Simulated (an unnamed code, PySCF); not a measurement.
# What BLYP and CCSD(T) cost for C4H6O

C4H6O (SMILES C#COCC) has 11 atoms, and is taken here as neutral and with spin multiplicity 1. A run at the CCSD(T)/def2-TZVPP level (239 basis functions) needed 2.3 min in the unnamed code, on 4 threads of an Arm Neoverse V2.

Neighbour distances: C–O 1.29 to 1.44 Å, C–C 1.20 to 1.50 Å, C–H 1.06 to 1.09 Å. Single points, run with the unnamed code. Each one ran with 4 threads of an Arm Neoverse V2.

| Method | Basis | Energy (hartree) | Correlation energy (hartree) | HOMO–LUMO gap (eV) | Dipole (D) | Wall time | Notes |
| --- | --- | --- | --- | --- | --- | --- | --- |
| BLYP-D4 | def2-TZVPP (239 functions) | −231.18681 | – | 5.82 | – | 2.0 s |  |
| revPBE-D4 | def2-TZVPP (239 functions) | −231.20793 | – | 5.98 | – | 1.7 s |  |
| B97M-V | def2-TZVPP (239 functions) | −231.23353 | – | 6.43 | – | 7.5 s |  |
| r²SCAN-D4 | def2-TZVPP (239 functions) | −231.11932 | – | 6.69 | 2.24 | 4.0 s | also forces |
| HSE06-D4 | def2-TZVPP (239 functions) | −230.97090 | – | 7.31 | – | 4.2 s |  |
| LC-ωPBE | def2-TZVPP (239 functions) | −231.09910 | – | 12.89 | – | 2.0 s |  |
| PBE0-D4 | def2-TZVPP (239 functions) | −230.98399 | – | 8.08 | – | 2.1 s |  |
| PBE-QIDH | def2-TZVPP (239 functions) | −230.94240 | – | – | – | 5.5 s | 5 frozen orbitals |
| MP2 | def2-QZVPP (465 functions) | −230.77850 | −0.94100 | – | – | 32 s | 5 frozen orbitals |
| RPA@PBE | def2-TZVPP (239 functions) | −231.19474 | −1.41793 | – | – | 4.3 s | 5 frozen orbitals |
| CCSD(T) | def2-TZVPP (239 functions) | −230.77877 | −0.95164 | – | – | 2.3 min | 5 frozen orbitals |

On like hardware and at like settings, PBE-QIDH/def2-TZVPP took about 2.7 times as long as BLYP-D4/def2-TZVPP, RPA@PBE/def2-TZVPP about 2.1 times and CCSD(T)/def2-TZVPP about 68 times. No ratio to BLYP-D4/def2-TZVPP is drawn for r²SCAN-D4/def2-TZVPP or MP2/def2-QZVPP, since the runs differ in settings.

Another geometry was used too. Neighbour distances: C–O 1.29 to 1.45 Å, C–C 1.20 to 1.51 Å, C–H 1.06 to 1.09 Å. Single points with forces, run with PySCF 2.14.0. Hardware for each run: 1 thread of an Intel Xeon at 2.7 GHz.

| Method | Basis | Energy (hartree) | Correlation energy (hartree) | HOMO–LUMO gap (eV) | Dipole (D) | Notes |
| --- | --- | --- | --- | --- | --- | --- |
| SVWN5 | 6-31G** (100 functions) | −229.15351 | – | 6.15 | 2.13 |  |
| r²SCAN | def2-TZVP (191 functions) | −231.11525 | – | 6.65 | 2.23 |  |
| B3LYP | 6-31G* (87 functions) | −231.15971 | – | 8.20 | 2.11 | Cartesian functions |
| MP2 | 6-31G** (100 functions) | −230.45134 | −0.71274 | – | – | 5 frozen orbitals |

The CCSD(T)/def2-TZVPP run was launched with `dft run in.yaml --threads 4 --pin off --events-out ev --progress --plain --max-ram 10444MiB`.

Each time is the wall time of a single run on a host shared with other jobs, which makes it rough. The unnamed code was a development build of December 2026, and later builds may differ in speed. Unless noted, its times include a search for a lower state from other starts. Results belong to these settings; their convergence is not shown here.
